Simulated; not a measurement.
# The cost of calculations on Rh2Ge

The system is a crystal of composition Rh2Ge. A relaxation of cell and atoms at the r²SCAN level (12 atoms, 5×7×4 k mesh) needed 46 s, on 4 threads of an AMD EPYC 9R45 (Zen 5). Every run below took under a minute.

Starting cell: 12 atoms, space group Pnma, edges of 5.440, 4.000 and 7.570 Å, angles of 90°, 13.73 Å³ per atom. Relaxations of cell and atoms, computed with an electronic-structure code. Settings: no spin polarisation.
- PBE (plane waves to 420 eV with PAW; 4×4×2 mesh): 52 s on 1 thread of an Intel Xeon 6975P-C (Granite Rapids); relaxed volume 14.25 Å³/atom, no gap
- r²SCAN (plane waves to 500 eV with PAW (an earlier set); 5×7×4 mesh): 46 s on 4 threads of an AMD EPYC 9R45 (Zen 5); relaxed volume 13.91 Å³/atom, no gap

No ratio is drawn from the two times, since the runs differ in hardware and settings.

The r²SCAN run was launched with `dft run input.yaml --threads 4 --pin off --max-ram 10240MiB --backend cpu --events-out ev --progress --plain --runs-dir out`.

Each time is the wall time of a single run on a shared host, where other jobs can slow it. The program was a development build of December 2026, and later builds may differ in speed. Results belong to these settings; their convergence is not shown here.
